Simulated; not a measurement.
# The cost of calculations on C7H6O2

C7H6O2 (SMILES O=COc1ccccc1) has 15 atoms, and is taken here as neutral and with spin multiplicity 1. A run at the CCSD(T)/def2-TZVPP level (363 basis functions) needed 25 s, on one NVIDIA H100 GPU and 2 threads of an AMD EPYC 7R13 (Zen 3). Every run below took under a minute.

Neighbour distances: C–O 1.19 to 1.39 Å, C–C 1.38 to 1.39 Å, C–H 1.08 to 1.10 Å. Single points, computed with an electronic-structure code.

| Method | Basis | Energy (hartree) | Correlation energy (hartree) | HOMO–LUMO gap (eV) | Dipole (D) | Wall time | Hardware | Notes |
| --- | --- | --- | --- | --- | --- | --- | --- | --- |
| LDA | def2-TZVPP (363 functions) | −417.42491 | – | 4.60 | – | 6.0 s | 1 × NVIDIA H100 + 2 threads, AMD EPYC 7R13 (Zen 3) |  |
| BLYP-D4 | def2-TZVPP (363 functions) | −420.87171 | – | 4.61 | – | 6.5 s | 1 × NVIDIA H100 + 2 threads, AMD EPYC 7R13 (Zen 3) |  |
| B97M-V | def2-TZVPP (363 functions) | −420.93896 | – | 5.12 | – | 7.5 s | 1 × NVIDIA H100 + 2 threads, AMD EPYC 7R13 (Zen 3) |  |
| r²SCAN-D4 | def2-TZVPP (363 functions) | −420.74227 | – | 5.05 | 1.68 | 7.5 s | 1 × NVIDIA H100 + 2 threads, AMD EPYC 7R13 (Zen 3) | also forces |
| HF | STO-3G (51 functions) | −412.96949 | – | – | – | 0.50 s | 2 threads, AMD EPYC 7R13 (Zen 3) |  |
| CAM-B3LYP-D4 | def2-TZVPP (363 functions) | −420.78074 | – | 9.01 | – | 9.0 s | 1 × NVIDIA H100 + 2 threads, AMD EPYC 7R13 (Zen 3) |  |
| HSE06-D4 | def2-TZVPP (363 functions) | −420.47241 | – | 5.91 | – | 4.8 s | 1 × NVIDIA H100 + 2 threads, AMD EPYC 7R13 (Zen 3) |  |
| PBE0-D4 | def2-TZVPP (363 functions) | −420.49488 | – | 6.68 | – | 6.0 s | 1 × NVIDIA H100 + 2 threads, AMD EPYC 7R13 (Zen 3) |  |
| PBE-QIDH | def2-TZVPP (363 functions) | −420.41169 | – | – | – | 7.0 s | 1 × NVIDIA H100 + 2 threads, AMD EPYC 7R13 (Zen 3) | 9 frozen orbitals |
| MP2 | def2-QZVPP (693 functions) | −420.13513 | −1.65771 | – | – | 11 s | 1 × NVIDIA H100 + 2 threads, AMD EPYC 7R13 (Zen 3) | 9 frozen orbitals |
| RPA@PBE | def2-TZVPP (363 functions) | −420.78063 | −2.41210 | – | – | 8.0 s | 1 × NVIDIA H100 + 2 threads, AMD EPYC 7R13 (Zen 3) | 9 frozen orbitals |
| CCSD(T) | def2-TZVPP (363 functions) | −420.10970 | −1.65013 | – | – | 25 s | 1 × NVIDIA H100 + 2 threads, AMD EPYC 7R13 (Zen 3) | 9 frozen orbitals |

No ratio to LDA/def2-TZVPP is drawn for the higher levels, because of different settings or a GPU on a shared host.

The CCSD(T)/def2-TZVPP run was launched with `dft run in.yaml --threads 2 --pin off --events-out ev --progress --plain --max-ram 32768MiB --backend cuda --devices 0, --max-vram 18GiB`.

Times are wall-clock times, each measured once on a host shared with other jobs, which makes it rough. Other jobs may have used the GPU too. The times of the program are those of a development build of December 2026. Unless noted, its times include a search for a lower state from other starts. The results hold for the settings shown, and need not be converged.
